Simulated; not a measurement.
# Sn4SeS3: results and run times by method

The system is a crystal of composition Sn4SeS3. A run at the r²SCAN level (8 atoms, 8×8×6 k mesh) took 2.5 min, on 4 threads of an Intel Xeon Platinum 8259CL (Cascade Lake), building on an earlier run. Every run below took under five minutes.

Cell: 8 atoms, space group Cm, edges of 12.194, 12.194 and 4.339 Å, angles of 99.5°, 99.5° and 19.5°, 26.48 Å³ per atom. Single points, run with an electronic-structure code. Settings: no spin polarisation. Hardware for each run: 4 threads of an Intel Xeon Platinum 8259CL (Cascade Lake).

| Method | Basis | k mesh | Gap (eV) | Pressure (GPa) | Largest force (eV/Å) | Wall time | Notes |
| --- | --- | --- | --- | --- | --- | --- | --- |
| PBE | PAW, 420 eV | 4×4×4 | 0.64 | −0.1 | 0.025 | 7.5 s | also forces and stress |
| r²SCAN | PAW, 500 eV | 8×8×6 | 0.76 | – | – | 2.5 min | started from an earlier run; also bands on a path |

No cost ratio is given, since the runs differ in settings.

The r²SCAN run was launched with `dft run input.yaml --threads 4 --pin off --max-ram 8192MiB --backend cpu --events-out ev --progress --plain --runs-dir out`.

Times are wall-clock times, each measured once on a shared host, where other jobs can slow it. The times of the program are those of a development build of December 2026. Gaps are read on the k mesh, which can miss the band edges. The results hold for the settings shown, and need not be converged.
